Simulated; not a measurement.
# What HF and r²SCAN cost for CHAlBP

CHAlBP (SMILES [BH+][C]1=[P][Al]1) has 5 atoms, and is taken here with a charge of +1 and with spin multiplicity 2. A run at the r²SCAN-D4/def2-SVP level (69 basis functions) needed 2.2 s, on 1 thread of an Intel Xeon 6975P-C (Granite Rapids). Every run below took under ten seconds.

Neighbour distances include: Al–P 2.39 Å, C–P 1.68 Å, Al–C 2.29 Å, B–C 1.39 Å. Single points, run with an electronic-structure code. Settings: unrestricted. Each one ran with 1 thread of an Intel Xeon 6975P-C (Granite Rapids).
- r²SCAN-D4 (def2-SVP, 69 functions; no search from other starts): 2.2 s; energy −646.63505 hartree
- HF (STO-3G, 29 functions): 0.66 s; energy −638.03587 hartree

No ratio is drawn from the two times, since the runs differ in settings. ⟨S²⟩ of the unrestricted determinant reaches 1.58, against 0.75 for a pure spin state.

The r²SCAN-D4/def2-SVP run was launched with `dft run input.yaml --threads 1 --pin off --max-ram 2610MiB --events-out events.jsonl --progress --plain --runs-dir runs`.

Times are wall-clock times, each measured once on a shared host, where other jobs can slow it. The program was a development build of December 2026, and later builds may differ in speed. Unless noted, its times include a search for a lower state from other starts. The results hold for the settings shown, and need not be converged.
